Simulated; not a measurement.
# Timings for CH3BeN: HF and r²SCAN

CH3BeN has 6 atoms, and is taken here as neutral and with spin multiplicity 1. A run at the r²SCAN-D4/def2-SVP level (52 basis functions) took 1.9 s, on 1 thread of an Arm Neoverse N1. Every run below took under ten seconds.

Neighbour distances include: C–N 1.15 Å, Be–N 1.89 Å, Be–C 2.05 Å, C–H 1.06 Å. Single points, run with an electronic-structure code. Each one ran with 1 thread of an Arm Neoverse N1.

| Method | Basis | Energy (hartree) | HOMO–LUMO gap (eV) | Wall time | Notes |
| --- | --- | --- | --- | --- | --- |
| r²SCAN-D4 | def2-SVP (52 functions) | −109.16793 | 4.92 | 1.9 s | no search from other starts |
| HF | STO-3G (18 functions) | −107.23928 | – | 0.14 s |  |

No cost ratio is given, since the runs differ in settings.

The r²SCAN-D4/def2-SVP run was launched with `dft run input.yaml --threads 1 --pin off --max-ram 2610MiB --events-out events.jsonl --progress --plain --runs-dir runs`.

Each time is the wall time of a single run on a host shared with other jobs, which makes it rough. The program was a development build of December 2026, and later builds may differ in speed. Unless noted, its times include a search for a lower state from other starts. The results hold for the settings shown, and need not be converged.
